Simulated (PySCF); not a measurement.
# Timings for ErH2: M06-L and r²SCAN

ErH2 has 3 atoms, and is taken here with a charge of +1 and with spin multiplicity 1. A run at the r²SCAN level (43 basis functions) finished in 1.2 s in PySCF, on 2 threads of an Intel Xeon Platinum 8375C (Ice Lake), building on an earlier run.

Neighbour distances: Er–H 1.89 Å. Single points with forces, run with PySCF 2.14.0. Settings: Er lcecp-1-SVP with ECP57, H def2-SVP (43 functions); density fitting; 11 f electrons in the core, outside the multiplicity; started from an earlier run. Hardware for each run: 2 threads of an Intel Xeon Platinum 8375C (Ice Lake).

| Method | Energy (hartree) | HOMO–LUMO gap (eV) | Wall time |
| --- | --- | --- | --- |
| M06-L | −39.12436 | 4.07 | 1.3 s |
| r²SCAN | −39.12509 | 3.75 | 1.2 s |

No cost ratio is given, because of a start from an earlier run.

The r²SCAN run was launched with `OMP_NUM_THREADS=2 python run.py`.

Times are wall-clock times, each measured once on a shared host, where other jobs can slow it. Results belong to these settings; their convergence is not shown here.
